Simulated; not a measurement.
# Ga2N2H8: results and run times by method

Ga2N2H8 has 12 atoms, and is taken here as neutral and with spin multiplicity 1. A run at the CCSD(T)/def2-SVP level (132 basis functions) finished in 38 s, on 2 threads of an Arm Neoverse V2. Every run below took under a minute.

Neighbour distances: Ga–Ga 2.75 Å, Ga–N 1.84 to 2.02 Å, Ga–H 1.56 to 1.81 Å, N–H 1.02 Å. Single points, run with an electronic-structure code. Each one ran with 2 threads of an Arm Neoverse V2.

| Method | Basis | Energy (hartree) | Correlation energy (hartree) | Wall time | Notes |
| --- | --- | --- | --- | --- | --- |
| MP2 | def2-TZVPP (270 functions) | −3961.08218 | −0.93152 | 11 s | 20 frozen orbitals |
| CCSD(T) | def2-SVP (132 functions) | −3960.37081 | −0.85417 | 38 s | 20 frozen orbitals |

No cost ratio is given, since the runs differ in settings.

The CCSD(T)/def2-SVP run was launched with `dft run input.yaml --threads 2 --pin off --max-ram 6090MiB --events-out events.jsonl --progress --plain --runs-dir runs`.

Each time is the wall time of a single run on a shared host, where other jobs can slow it. The times of the program are those of a development build of December 2026. Unless noted, its times include a search for a lower state from other starts. The results hold for the settings shown, and need not be converged.
